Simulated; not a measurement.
# The cost of calculations on C4H2F

C4H2F (SMILES C=C=C=[C+]F) has 7 atoms, and is taken here with a charge of +1 and with spin multiplicity 3, which need not be its ground state. A run at the PBE0/def2-TZVPD level (206 basis functions) took 22 s, on 1 thread of an Intel Xeon at 2.5 GHz (Skylake/Cascade Lake).

Neighbour distances: C–F 1.23 Å, C–C 1.22 to 1.32 Å, C–H 1.10 Å. Single point, run with an electronic-structure code. Settings: def2-TZVPD (206 functions); unrestricted. PBE0 took 22 s on 1 thread of an Intel Xeon at 2.5 GHz (Skylake/Cascade Lake). Result: energy −252.75189 hartree.

Another geometry was used too. Neighbour distances: C–F 1.23 Å, C–C 1.22 to 1.32 Å, C–H 1.09 Å. Single point, run with an electronic-structure code. Settings: def2-SVP (80 functions); unrestricted; no search from other starts. r²SCAN-D4 took 4.2 s on 1 thread of an Intel Xeon at 2.5 GHz (Skylake/Cascade Lake). Result: energy −252.60954 hartree.

The PBE0/def2-TZVPD run was launched with `dft run input.yaml --threads 1 --pin off --max-ram 2610MiB --events-out events.jsonl --progress --plain --runs-dir runs`.

Each time is the wall time of a single run on a shared host, where other jobs can slow it. The times of the program are those of a development build of December 2026. Unless noted, its times include a search for a lower state from other starts. The results hold for the settings shown, and need not be converged.
